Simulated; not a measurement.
The cost of calculations on CH2FGaGe

CH2FGaGe (SMILES [F][Ga][CH2][Ge]) has 6 atoms, and is taken here as neutral and with spin multiplicity 3, which need not be its ground state. A run at the r²SCAN-D4/def2-SVP level (102 basis functions) took 3.0 s, on 2 threads of an Intel Xeon 6975P-C (Granite Rapids). Every run below took under ten seconds.

Neighbour distances: Ga–F 1.87 Å, Ge–C 2.03 Å, Ga–C 2.27 Å, C–H 1.09 Å. Single points, run with an electronic-structure code. Settings: unrestricted. Each one ran with 2 threads of an Intel Xeon 6975P-C (Granite Rapids).

Method     Basis                     Energy (hartree)  Wall time  Notes
r²SCAN-D4  def2-SVP (102 functions)  −4140.28132       3.0 s      no search from other starts
HF         STO-3G (48 functions)     −4089.24831       8.7 s

No cost ratio is given, since the runs differ in settings.

The r²SCAN-D4/def2-SVP run was launched with:
    dft run input.yaml --threads 2 --pin off --max-ram 4350MiB --events-out events.jsonl --progress --plain --runs-dir runs

Times are wall-clock times, each measured once on a shared host, where other jobs can slow it. The times of the program are those of a development build of December 2026. Unless noted, its times include a search for a lower state from other starts. Results belong to these settings; their convergence is not shown here.
